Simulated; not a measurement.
# C4H8GeNP: results and run times by method

C4H8GeNP (SMILES C[C](=CC#N)[GeH2][PH2]) has 15 atoms, and is taken here as neutral and with spin multiplicity 1. A run at the CCSD(T)/def2-SVP level (160 basis functions) took 74 s, on 2 threads of an Intel Xeon at 2.7 GHz. Every run below took under five minutes.

Neighbour distances include: Ge–P 2.33 Å, Ge–C 1.96 Å, C–N 1.17 Å, C–C 1.36 to 1.50 Å. Single points, run with an electronic-structure code. Each run used 2 threads of an Intel Xeon at 2.7 GHz.
- MP2 (def2-TZVPP, 357 functions; 19 frozen orbitals): 26 s; energy −2627.99471 hartree, correlation energy −1.24798 hartree
- CCSD(T) (def2-SVP, 160 functions; 19 frozen orbitals): 74 s; energy −2627.26789 hartree, correlation energy −1.13929 hartree

No cost ratio is given, since the runs differ in settings.

Another geometry was used too. Neighbour distances include: Ge–P 2.30 Å, Ge–C 1.97 Å, C–N 1.15 Å, C–C 1.34 to 1.49 Å. Single point, run with an electronic-structure code. Settings: def2-SVP (160 functions); no search from other starts. r²SCAN-D4 took 3.3 s on 2 threads of an Intel Xeon at 2.7 GHz. Result: energy −2629.62983 hartree, HOMO–LUMO gap 4.54 eV.

The CCSD(T)/def2-SVP run was launched with `dft run input.yaml --threads 2 --pin off --max-ram 5220MiB --events-out events.jsonl --progress --plain --runs-dir runs`.

Each time is the wall time of a single run on a shared host, where other jobs can slow it. The program was a development build of December 2026, and later builds may differ in speed. Unless noted, its times include a search for a lower state from other starts. Results belong to these settings; their convergence is not shown here.
